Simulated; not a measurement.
# Si2NH7O3: results and run times by method

Si2NH7O3 has 13 atoms, and is taken here with a charge of +1 and with spin multiplicity 2. A run at the PBE0-D4/def2-TZVP level (240 basis functions) finished in 12 s, on 2 threads of an AMD EPYC 7R13 (Zen 3). Every run below took under a minute.

Neighbour distances include: Si–O 1.65 to 1.66 Å, Si–N 1.72 to 1.74 Å, Si–H 1.49 to 1.50 Å, O–H 0.96 Å. Single points, computed with an electronic-structure code. Settings: def2-TZVP (240 functions); unrestricted; no search from other starts. Each run used 2 threads of an AMD EPYC 7R13 (Zen 3).
- PBE-D4 (started from an earlier run): 7.0 s; energy −863.03795 hartree
- LC-ωPBE (started from an earlier run): 8.5 s; energy −863.27547 hartree
- PBE0-D4: 12 s; energy −863.08758 hartree

No ratio to PBE-D4 is drawn for LC-ωPBE or PBE0-D4, because of different settings or a start from an earlier run.

The PBE0-D4 run was launched with `dft run in.yaml --threads 2 --pin off --events-out ev --progress --plain --max-ram 20480MiB --backend cpu`.

Times are wall-clock times, each measured once on a host shared with other jobs, which makes it rough. The program was a development build of December 2026, and later builds may differ in speed. Results belong to these settings; their convergence is not shown here.
